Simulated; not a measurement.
# The cost of calculations on CH3AlGaSi

CH3AlGaSi (SMILES [CH2]1[Al]2[Ga][SiH]12) has 7 atoms, and is taken here as neutral and with spin multiplicity 2. A run at the CCSD(T)/def2-SVP level (97 basis functions) finished in 26 s, on 2 threads of an Intel Xeon Platinum 8375C (Ice Lake).

Neighbour distances include: Ga–Si 2.53 Å, Ga–Al 2.73 Å, Al–Si 2.80 Å, Si–C 1.91 Å. Single points, computed with an electronic-structure code. Settings: unrestricted. Each one ran with 2 threads of an Intel Xeon Platinum 8375C (Ice Lake).
- PBE0 (def2-TZVPD, 204 functions; also forces): 18 s; energy −2496.12744 hartree, dipole 1.00 D
- MP2 (def2-TZVPP, 205 functions; 20 frozen orbitals): 34 s; energy −2494.22080 hartree, correlation energy −0.55056 hartree
- CCSD(T) (def2-SVP, 97 functions; 20 frozen orbitals): 26 s; energy −2493.72912 hartree, correlation energy −0.53881 hartree

No ratio to PBE0/def2-TZVPD is drawn for MP2/def2-TZVPP or CCSD(T)/def2-SVP, since the runs differ in settings. ⟨S²⟩ of the unrestricted determinant reaches 1.12, against 0.75 for a pure spin state.

The CCSD(T)/def2-SVP run was launched with `dft run input.yaml --threads 2 --pin off --max-ram 4350MiB --events-out events.jsonl --progress --plain --runs-dir runs`.

Each time is the wall time of a single run on a host shared with other jobs, which makes it rough. The times of the program are those of a development build of December 2026. Unless noted, its times include a search for a lower state from other starts. Results belong to these settings; their convergence is not shown here.
